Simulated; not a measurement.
# The cost of calculations on C2H4SnZn

C2H4SnZn has 8 atoms, and is taken here as neutral and with spin multiplicity 1. A run at the r²SCAN-D4/def2-SVP level (105 basis functions) needed 2.3 s, on 2 threads of an Arm Neoverse V1. Every run below took under ten seconds.

Neighbour distances: Zn–Sn 2.50 Å, C–C 1.20 Å, Sn–H 1.80 Å, C–H 1.05 Å. No bond of normal length joins C2H2 and ZnSnH2, which come within 2.64 Å. Single points, computed with an electronic-structure code. Each run used 2 threads of an Arm Neoverse V1.
- r²SCAN-D4 (def2-SVP, 105 functions; no search from other starts; core potential): 2.3 s; energy −2071.88111 hartree
- HF (STO-3G, 59 functions): 3.6 s; energy −7797.49020 hartree

No ratio is drawn from the two times, since the runs differ in settings.

The r²SCAN-D4/def2-SVP run was launched with `dft run input.yaml --threads 2 --pin off --max-ram 4350MiB --events-out events.jsonl --progress --plain --runs-dir runs`.

Each time is the wall time of a single run on a shared host, where other jobs can slow it. The times of the program are those of a development build of December 2026. Unless noted, its times include a search for a lower state from other starts. Results belong to these settings; their convergence is not shown here.
